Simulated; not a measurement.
# The cost of calculations on ZrPb3O4

The system is a crystal of composition ZrPb3O4. A run at the r²SCAN level (8 atoms, 6×6×10 k mesh) finished in 69 s, on 1 thread of an Intel Xeon Platinum 8488C (Sapphire Rapids). Every run below took under ten minutes.

Starting cell: 8 atoms, space group Cmmm, edges of 6.831, 6.831 and 3.288 Å, angles of 90°, 90° and 113.4°, 17.61 Å³ per atom. Relaxation of cell and atoms, run with an electronic-structure code. Further output: fields on a grid. Settings: plane waves to 420 eV with PAW; a 6×6×10 k mesh; no spin polarisation. PBE took 5.7 min on 1 thread of an Intel Xeon Platinum 8488C (Sapphire Rapids). Result: relaxed volume 17.66 Å³/atom, no gap.

Another cell: 8 atoms, space group Cmmm, edges of 6.849, 6.849 and 3.318 Å, angles of 90°, 90° and 114.8°, 17.66 Å³ per atom. Single point with forces and stress, run with an electronic-structure code. Settings: plane waves to 500 eV with PAW; a 6×6×10 k mesh; no spin polarisation. r²SCAN took 69 s on 1 thread of an Intel Xeon Platinum 8488C (Sapphire Rapids). Result: no gap, pressure −2.5 GPa, largest force 0.102 eV/Å.

The r²SCAN run was launched with `dft run input.yaml --threads 1 --pin off --max-ram 2560MiB --backend cpu --events-out ev --progress --plain --runs-dir out`.

Each time is the wall time of a single run on a host shared with other jobs, which makes it rough. The program was a development build of December 2026, and later builds may differ in speed. The results hold for the settings shown, and need not be converged.
